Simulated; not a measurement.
# Timings for CH4LiNaSi: HF and r²SCAN

CH4LiNaSi has 8 atoms, and is taken here as neutral and with spin multiplicity 1. A run at the r²SCAN-D4/def2-SVP level (76 basis functions) needed 2.6 s, on 1 thread of an Arm Neoverse V2. Every run below took under ten seconds.

Neighbour distances include: Na–Si 2.76 Å, Si–C 1.78 Å, Li–Si 2.97 Å, Na–Li 3.34 Å. Single points, computed with an electronic-structure code. Hardware for each run: 1 thread of an Arm Neoverse V2.

| Method | Basis | Energy (hartree) | Wall time | Notes |
| --- | --- | --- | --- | --- |
| r²SCAN-D4 | def2-SVP (76 functions) | −499.47848 | 2.6 s | no search from other starts |
| HF | STO-3G (32 functions) | −492.48038 | 0.14 s |  |

No cost ratio is given, since the runs differ in settings.

The r²SCAN-D4/def2-SVP run was launched with `dft run input.yaml --threads 1 --pin off --max-ram 2610MiB --events-out events.jsonl --progress --plain --runs-dir runs`.

Each time is the wall time of a single run on a shared host, where other jobs can slow it. The times of the program are those of a development build of December 2026. Unless noted, its times include a search for a lower state from other starts. The results hold for the settings shown, and need not be converged.
